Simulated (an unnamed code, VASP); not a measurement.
Ga7Al9As16: results and run times by method

The system is an interface cell of composition Ga7Al9As16. A run at the HSE06 level (32 atoms, 4×4×1 k mesh) took 84 s in the unnamed code, on one NVIDIA H100 GPU and 4 threads of an AMD EPYC 7R13 (Zen 3).

Cell: 32 atoms, edges of 4.012, 4.012 and 45.244 Å, angles of 90°. Single points with forces, populations and analysis of states, run with the unnamed code. Settings: a 4×4×1 k mesh; no spin polarisation. Each run used one NVIDIA H100 GPU and 4 threads of an AMD EPYC 7R13 (Zen 3).

Method  Basis        Gap (eV)  Largest force (eV/Å)  Wall time
r²SCAN  PAW, 500 eV  1.44      0.047                 9.3 s
HSE06   PAW, 420 eV  1.75      0.066                 84 s

No cost ratio is given, since the runs differ in settings.

The cell is the same as above. Single points with forces and stress, computed with VASP 6.6.1. Settings: no spin polarisation.

Method  Basis                       k mesh  Gap (eV)  Largest force (eV/Å)  Hardware                                                Notes
PBEsol  PAW (Al, As, Ga_d), 400 eV  6×6×1   0.94      0.016                 1 MPI rank, Intel Xeon Platinum 8559C (Emerald Rapids)
r²SCAN  PAW (Al, As, Ga_d), 440 eV  4×4×1   1.43      0.064                 1 MPI rank, Intel Xeon                                  also fields on a grid

The HSE06 run was launched with:
    dft run in.yaml --threads 4 --pin off --max-ram 61750MiB --runs-dir r --events-out ev --progress --plain --backend cuda --devices 0, --max-vram 37GiB

Each time is the wall time of a single run on a shared host, where other jobs can slow it. Other jobs may have used the GPU too. The times of the unnamed code are those of a development build of December 2026. Gaps lie between the cell's highest filled and lowest empty level on the k mesh. The results hold for the settings shown, and need not be converged.
